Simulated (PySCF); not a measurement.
The cost of calculations on C8H8O

C8H8O (SMILES CC#CC1C=CC(=O)C1) has 17 atoms, and is taken here as neutral and with spin multiplicity 1. A TDDFT calculation at the PBE0/def2-SVPD level (247 basis functions) took 46 s in PySCF, on 1 thread of an Arm Neoverse V1.

Neighbour distances: C–O 1.21 Å, C–C 1.20 to 1.54 Å, C–H 1.08 to 1.10 Å. TDDFT calculations with polarisability, computed with PySCF 2.14.0 (with in-house routines). Settings: def2-SVPD (247 functions); density fitting. Each one ran with 1 thread of an Arm Neoverse V1.

Method  Lowest singlet excitation (eV)  HOMO–LUMO gap (eV)  Wall time  Notes
KT2     3.40                            3.31                71 s       6 singlets and 2 triplets; also fields on a grid
PBE0    3.80                            5.63                46 s       6 singlets and 2 triplets

No ratio is drawn from the two times, since the runs differ in settings.

Times are wall-clock times, each measured once on a shared host, where other jobs can slow it. Results belong to these settings; their convergence is not shown here.
